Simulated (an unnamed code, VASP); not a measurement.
# LaB2Sb3: results and run times by method

The system is a crystal of composition LaB2Sb3. A relaxation of cell and atoms at the r²SCAN+rVV10 level (6 atoms, 4×4×6 k mesh) finished in 68 min in VASP, with 1 MPI rank on an Intel Xeon.

Starting cell: 6 atoms, space group Cmmm, edges of 6.693, 6.693 and 3.428 Å, angles of 90°, 90° and 122.6°, 21.56 Å³ per atom. Relaxation of cell and atoms, computed with VASP 6.6.1. Settings: plane waves to 550 eV with PAW (B, La, Sb); a 4×4×6 k mesh; no spin polarisation. r²SCAN+rVV10 took 68 min with 1 MPI rank on an Intel Xeon. Result: relaxed volume 22.14 Å³/atom, no gap.

The time of r²SCAN+rVV10 includes a first relaxation with PBE, which took 6.3 min.

Starting cell: 6 atoms, space group Cmmm, edges of 6.057, 6.057 and 4.809 Å, angles of 90°, 90° and 118.5°, 25.85 Å³ per atom. Relaxation of cell and atoms, computed with the unnamed code. Further output: fields on a grid. Settings: plane waves to 420 eV with PAW; a 4×4×4 k mesh; no spin polarisation; PBEsol. Result: relaxed volume 21.56 Å³/atom, no gap.

Each step of the r²SCAN+rVV10 run was launched with `mpirun -np 1 vasp_std > vasp.out`.

Times are wall-clock times, each measured once on a shared host, where other jobs can slow it. Results belong to these settings; their convergence is not shown here.
